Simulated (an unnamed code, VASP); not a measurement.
# The cost of calculations on KTlSe2

The system is a crystal of composition KTlSe2. A relaxation of cell and atoms at the r²SCAN+rVV10 level (8 atoms, 6×6×6 k mesh) finished in 2.6 h in VASP, with 1 MPI rank on an Intel Xeon (Emerald Rapids).

Starting cell: 8 atoms, space group I4_1/amd, edges of 7.349 Å, angles of 128.8°, 128.8° and 75.4°, 29.36 Å³ per atom. Relaxation of cell and atoms, run with VASP 6.6.1. Settings: plane waves to 550 eV with PAW (K_sv, Se, Tl_d); a 6×6×6 k mesh; no spin polarisation. r²SCAN+rVV10 took 2.6 h with 1 MPI rank on an Intel Xeon (Emerald Rapids). Result: relaxed volume 29.76 Å³/atom, gap 1.18 eV.

The time of r²SCAN+rVV10 includes a first relaxation with PBE, which took 43 min.

Starting cell: 16 atoms, space group P1, edges of 7.398, 14.850 and 7.329 Å, angles of 128.7°, 129.1° and 74.6°, 29.80 Å³ per atom. Relaxation of cell and atoms, run with the unnamed code. Settings: plane waves to 420 eV with PAW; a 4×4×4 k mesh; no spin polarisation; PBEsol on one NVIDIA H100 GPU and 2 threads of an AMD EPYC 7R13 (Zen 3). Result: relaxed volume 32.47 Å³/atom, gap 0.88 eV.

Each step of the r²SCAN+rVV10 run was launched with `mpirun -np 1 vasp_std > vasp.out`.

Times are wall-clock times, each measured once on a host shared with other jobs, which makes it rough. Gaps are read on the k mesh, which can miss the band edges. Results belong to these settings; their convergence is not shown here.
